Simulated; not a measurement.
# VSe2 at 4 levels of theory: results, times and hardware

The system is a slab of composition VSe2. A run at the HSE06 level (3 atoms, 9×9×1 k mesh) finished in 3.7 min, on 8 threads of an Arm Neoverse V1. Every run below took under five minutes.

Cell: 3 atoms, edges of 3.350, 3.350 and 26.295 Å, angles of 90°, 90° and 120°. Single points with bands on a path and populations, run with an electronic-structure code. Settings: spin-polarised. Each one ran with 8 threads of an Arm Neoverse V1.

| Method | Basis | k mesh | Gap (eV) | Largest force (eV/Å) | Net moment (μB) | Wall time | Notes |
| --- | --- | --- | --- | --- | --- | --- | --- |
| PBE | PAW (an earlier set), 420 eV | 9×9×1 | none | 0.003 | 0.66 | 5.0 s | also forces and stress |
| r²SCAN | PAW (an earlier set), 500 eV | 12×12×1 | none | 0.152 | 1.11 | 2.4 min | also forces and stress |
| HSE06 | PAW (an earlier set), 420 eV | 9×9×1 | none | – | 1.05 | 3.7 min |  |

No ratio to PBE is drawn for r²SCAN or HSE06, since the runs differ in settings.

The starting cell is the same as above. Relaxations of the atoms and part of the cell, run with an electronic-structure code. Further output: populations. Settings: a 12×12×1 k mesh; spin-polarised. Each one ran with 8 threads of an Arm Neoverse V1.

| Method | Basis | Gap (eV) | Net moment (μB) | Wall time |
| --- | --- | --- | --- | --- |
| PBE-D3(BJ) | PAW (an earlier set), 420 eV | none | 0.69 | 21 s |
| r²SCAN | PAW (an earlier set), 500 eV | none | 1.10 | 74 s |

No cost ratio is given, since the runs differ in settings.

The HSE06 run was launched with `dft run input.yaml --threads 8 --pin off --max-ram 22528MiB --backend cpu --events-out ev --progress --plain --runs-dir out`.

Times are wall-clock times, each measured once on a shared host, where other jobs can slow it. The program was a development build of December 2026, and later builds may differ in speed. With spin, its times can include a search for a lower state. Some runs may not have reached the lowest state. Results belong to these settings; their convergence is not shown here.
